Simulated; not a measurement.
# Timings for C3H9FHf: BLYP, CCSD(T) and more

C3H9FHf (SMILES [CH3][Hf]([CH3])([CH3])[F]) has 14 atoms, and is taken here as neutral and with spin multiplicity 1. A run at the CCSD(T)/def2-TZVPP level (306 basis functions) needed 11 min, on 4 threads of an AMD EPYC 9R45 (Zen 5).

Neighbour distances: Hf–F 1.91 Å, Hf–C 2.21 Å, C–H 1.10 Å. Single points, run with an electronic-structure code. Settings: core potential. Each one ran with 4 threads of an AMD EPYC 9R45 (Zen 5).

| Method | Basis | Energy (hartree) | Correlation energy (hartree) | HOMO–LUMO gap (eV) | Dipole (D) | Wall time | Notes |
| --- | --- | --- | --- | --- | --- | --- | --- |
| BLYP-D4 | def2-TZVPP (306 functions) | −267.69635 | – | 4.77 | – | 3.0 s |  |
| revPBE-D4 | def2-TZVPP (306 functions) | −267.78460 | – | 4.86 | – | 2.9 s |  |
| B97M-V | def2-TZVPP (306 functions) | −267.75966 | – | 5.45 | – | 11 s |  |
| r²SCAN-D4 | def2-TZVPP (306 functions) | −267.69046 | – | 5.38 | 1.19 | 6.0 s | also forces |
| HSE06-D4 | def2-TZVPP (306 functions) | −267.51186 | – | 6.31 | – | 4.5 s |  |
| PBE0-D4 | def2-TZVPP (306 functions) | −267.52565 | – | 7.09 | – | 4.0 s |  |
| r²SCAN0-D4 | def2-TZVPP (306 functions) | −267.62151 | – | 7.45 | – | 6.0 s |  |
| PBE-QIDH | def2-TZVPP (306 functions) | −267.40991 | – | – | – | 8.5 s | 4 frozen orbitals |
| MP2 | def2-QZVPP (579 functions) | −267.18239 | −1.22798 | – | – | 20 s | 4 frozen orbitals |
| RPA@PBE | def2-TZVPP (306 functions) | −267.67808 | −1.80390 | – | – | 5.5 s | 4 frozen orbitals |
| CCSD(T) | def2-TZVPP (306 functions) | −267.14871 | −1.20585 | – | – | 11 min | 4 frozen orbitals |

At the same numerical settings on the same kind of machine, PBE0-D4/def2-TZVPP took about 1.3 times as long as BLYP-D4/def2-TZVPP, RPA@PBE/def2-TZVPP about 1.9 times and CCSD(T)/def2-TZVPP about 210 times. No ratio to BLYP-D4/def2-TZVPP is drawn for some of the others, because of different settings or possibly different loads on the hosts.

The CCSD(T)/def2-TZVPP run was launched with `dft run in.yaml --threads 4 --pin off --events-out ev --progress --plain --max-ram 11315MiB`.

Each time is the wall time of a single run on a host shared with other jobs, which makes it rough. The times of the program are those of a development build of December 2026. Unless noted, its times include a search for a lower state from other starts. The results hold for the settings shown, and need not be converged.
